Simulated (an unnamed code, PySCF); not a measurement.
# C4H6BCl2N: results and run times by method

C4H6BCl2N (SMILES N=CC=CCB(Cl)Cl) has 14 atoms, and is taken here as neutral and with spin multiplicity 1. An NMR calculation at the PBE0/pcSseg-1 level (180 basis functions) finished in PySCF.

Neighbour distances include: B–Cl 1.72 Å, C–N 1.26 Å, C–C 1.33 to 1.50 Å, B–C 1.60 Å. Single points, computed with the unnamed code. Each one ran with 4 threads of an Arm Neoverse V1.

| Method | Basis | Energy (hartree) | Wall time | Notes |
| --- | --- | --- | --- | --- |
| r²SCAN-D4 | def2-SVP (150 functions) | −1155.43456 | 2.4 s | no search from other starts |
| HF | STO-3G (54 functions) | −1140.40182 | 0.24 s |  |

No cost ratio is given, since the runs differ in settings.

Another geometry was used too. Neighbour distances include: B–Cl 1.71 to 1.72 Å, C–N 1.26 Å, C–C 1.33 to 1.50 Å, B–C 1.60 Å. NMR calculation with field gradients, computed with PySCF 2.14.0 (with in-house routines). Settings: pcSseg-1 (180 functions); density fitting; PBE0. Result: mean C shielding 66.2 ppm, mean H shielding 25.56 ppm, HOMO–LUMO gap 5.89 eV.

The r²SCAN-D4/def2-SVP run was launched with `dft run input.yaml --threads 4 --pin off --max-ram 7830MiB --events-out events.jsonl --progress --plain --runs-dir runs`.

Each time is the wall time of a single run on a host shared with other jobs, which makes it rough. The unnamed code was a development build of December 2026, and later builds may differ in speed. Unless noted, its times include a search for a lower state from other starts. The results hold for the settings shown, and need not be converged.
